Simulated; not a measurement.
# The cost of calculations on Mo2PtTe2

The system is a crystal of composition Mo2PtTe2. A run at the r²SCAN level (5 atoms, 12×12×4 k mesh) needed 88 s, on 1 thread of an Arm Neoverse V2. Every run below took under five minutes.

Cell: 5 atoms, space group P-6m2, edges of 4.085, 4.085 and 8.972 Å, angles of 90°, 90° and 120°, 25.93 Å³ per atom. Single points with forces and stress, run with an electronic-structure code. Settings: a 12×12×4 k mesh; no spin polarisation. Each run used 1 thread of an Arm Neoverse V2.
- PBE (plane waves to 420 eV with PAW; also bands on a path, DOS, Bader charges, populations and fields on a grid): 3.0 min; no gap, pressure 0.0 GPa, largest force 0.001 eV/Å
- r²SCAN (plane waves to 500 eV with PAW): 88 s; no gap, pressure −1.7 GPa, largest force 0.233 eV/Å

No ratio is drawn from the two times, since the runs differ in settings.

The r²SCAN run was launched with `dft run input.yaml --threads 1 --pin off --max-ram 2560MiB --backend cpu --events-out ev --progress --plain --runs-dir out`.

Each time is the wall time of a single run on a host shared with other jobs, which makes it rough. The times of the program are those of a development build of December 2026. Results belong to these settings; their convergence is not shown here.
